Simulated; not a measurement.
# How long does CCSD(T) take for C3H4F2O?

C3H4F2O (SMILES CC(F)(F)C=O) has 10 atoms, and is taken here as neutral and with spin multiplicity 1. A run at the CCSD(T)/def2-TZVPP level (242 basis functions) took 2.5 min, on 4 threads of an Arm Neoverse V2. Every run below took under five minutes.

Neighbour distances: C–F 1.36 Å, C–O 1.19 Å, C–C 1.49 to 1.53 Å, C–H 1.09 to 1.11 Å. Single points, computed with an electronic-structure code. Each run used 4 threads of an Arm Neoverse V2.

| Method | Basis | Energy (hartree) | Correlation energy (hartree) | HOMO–LUMO gap (eV) | Dipole (D) | Wall time | Notes |
| --- | --- | --- | --- | --- | --- | --- | --- |
| PBE-D4 | def2-TZVPP (242 functions) | −391.38127 | – | 3.65 | 0.82 | 1.9 s | also forces |
| r²SCAN-D4 | def2-TZVPP (242 functions) | −391.60720 | – | 4.20 | 0.83 | 3.6 s | also forces |
| B3LYP-D4 | def2-TZVPP (242 functions) | −391.80561 | – | 6.01 | 0.79 | 3.3 s | also forces |
| PBE0-D4 | def2-TZVPP (242 functions) | −391.38717 | – | 6.51 | – | 2.0 s |  |
| ωB97X-V | def2-TZVPP (242 functions) | −391.66903 | – | 11.46 | – | 5.5 s |  |
| B2PLYP | def2-TZVPP (242 functions) | −391.53553 | – | – | – | 4.1 s | 6 frozen orbitals |
| MP2 | def2-QZVPP (462 functions) | −391.16013 | −1.31093 | – | – | 17 s | 6 frozen orbitals |
| CCSD(T) | def2-TZVPP (242 functions) | −391.11276 | −1.28063 | – | – | 2.5 min | 6 frozen orbitals |

At the same numerical settings on the same kind of machine, r²SCAN-D4/def2-TZVPP took about 1.9 times as long as PBE-D4/def2-TZVPP, and B3LYP-D4/def2-TZVPP about 1.7 times. No ratio to PBE-D4/def2-TZVPP is drawn for the other higher levels, since the runs differ in settings.

The CCSD(T)/def2-TZVPP run was launched with `dft run in.yaml --threads 4 --pin off --events-out ev --progress --plain --max-ram 10444MiB`.

Each time is the wall time of a single run on a host shared with other jobs, which makes it rough. The program was a development build of December 2026, and later builds may differ in speed. Unless noted, its times include a search for a lower state from other starts. Results belong to these settings; their convergence is not shown here.
